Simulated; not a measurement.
# CH3FNO at 4 levels of theory: results, times and hardware

CH3FNO (SMILES [NH]C(O)F) has 7 atoms, and is taken here as neutral and with spin multiplicity 2. A run at the MP2/def2-TZVPP level (166 basis functions) finished in 6.3 s, on 1 thread of an Arm Neoverse V1.

Neighbour distances include: C–F 1.38 Å, C–O 1.36 Å, C–N 1.42 Å, O–H 0.97 Å. Single points, run with an electronic-structure code. Settings: unrestricted. Hardware for each run: 1 thread of an Arm Neoverse V1.

| Method | Basis | Energy (hartree) | Correlation energy (hartree) | Dipole (D) | Wall time | Notes |
| --- | --- | --- | --- | --- | --- | --- |
| PBE0 | def2-TZVPD (181 functions) | −269.49898 | – | 1.18 | 11 s | also forces |
| MP2 | def2-TZVPP (166 functions) | −269.26194 | −0.82167 | – | 6.3 s | 4 frozen orbitals |
| CCSD(T) | def2-SVP (71 functions) | −268.79061 | −0.68048 | – | 17 s | 4 frozen orbitals |

No ratio to PBE0/def2-TZVPD is drawn for MP2/def2-TZVPP or CCSD(T)/def2-SVP, since the runs differ in settings.

Another geometry was used too. Neighbour distances include: C–F 1.42 Å, C–O 1.36 Å, C–N 1.36 Å, O–H 0.97 Å. Single point, computed with an electronic-structure code. Settings: def2-SVP (71 functions); unrestricted; no search from other starts. r²SCAN-D4 took 3.0 s on 1 thread of an Arm Neoverse V1. Result: energy −269.31862 hartree.

The MP2/def2-TZVPP run was launched with `dft run input.yaml --threads 1 --pin off --max-ram 2610MiB --events-out events.jsonl --progress --plain --runs-dir runs`.

Times are wall-clock times, each measured once on a shared host, where other jobs can slow it. The program was a development build of December 2026, and later builds may differ in speed. Unless noted, its times include a search for a lower state from other starts. The results hold for the settings shown, and need not be converged.
